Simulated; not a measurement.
# What PBE and HSE06 cost for Cd2SeS

The system is a crystal of composition Cd2SeS. A run at the HSE06 level (8 atoms, 4×4×4 k mesh) needed 1.8 min, on 8 threads of an AMD EPYC 9R45 (Zen 5).

Cell: 8 atoms, space group Cm, edges of 4.212, 7.295 and 8.051 Å, angles of 116.9°, 105.2° and 90°, 26.37 Å³ per atom. Single points with forces and stress, computed with an electronic-structure code. Settings: no spin polarisation.

| Method | Basis | k mesh | Gap (eV) | Pressure (GPa) | Largest force (eV/Å) | Wall time | Hardware | Notes |
| --- | --- | --- | --- | --- | --- | --- | --- | --- |
| PBEsol | PAW (an earlier set), 420 eV | 4×2×4 | 0.74 | 0.0 | 0.013 | 10 s | 3 threads, Intel Xeon at 2.3 GHz |  |
| r²SCAN | PAW (an earlier set), 500 eV | 8×8×8 | 1.35 | 1.6 | 0.018 | 1.7 min | 4 threads, Arm Neoverse V2 |  |
| HSE06 | PAW (an earlier set), 420 eV | 4×4×4 | 1.85 | 1.8 | 0.022 | 1.8 min | 8 threads, AMD EPYC 9R45 (Zen 5) | also bands on a path |

No ratio to PBEsol is drawn for r²SCAN or HSE06, since the runs differ in hardware and settings.

Starting cell: 8 atoms, space group Cm, edges of 4.218, 7.307 and 8.056 Å, angles of 117°, 105.2° and 90°, 26.44 Å³ per atom. Relaxations of cell and atoms, run with an electronic-structure code. Further output: fields on a grid. Settings: an 8×8×8 k mesh; no spin polarisation.

| Method | Basis | Relaxed volume (Å³/atom) | Gap (eV) | Wall time | Hardware |
| --- | --- | --- | --- | --- | --- |
| PBE | PAW (an earlier set), 420 eV | 27.85 | 0.75 | 3.2 min | 4 threads, Intel Xeon 6975P-C (Granite Rapids) |
| r²SCAN | PAW (an earlier set), 500 eV | 27.09 | 1.29 | 12 min | 4 threads, Intel Xeon Platinum 8488C (Sapphire Rapids) |

No ratio is drawn from the two times, since the runs differ in hardware and settings.

The HSE06 run was launched with `dft run input.yaml --threads 8 --pin off --max-ram 22528MiB --backend cpu --events-out ev --progress --plain --runs-dir out`.

Times are wall-clock times, each measured once on a host shared with other jobs, which makes it rough. The program was a development build of December 2026, and later builds may differ in speed. Gaps are read on the k mesh, which can miss the band edges. Results belong to these settings; their convergence is not shown here.
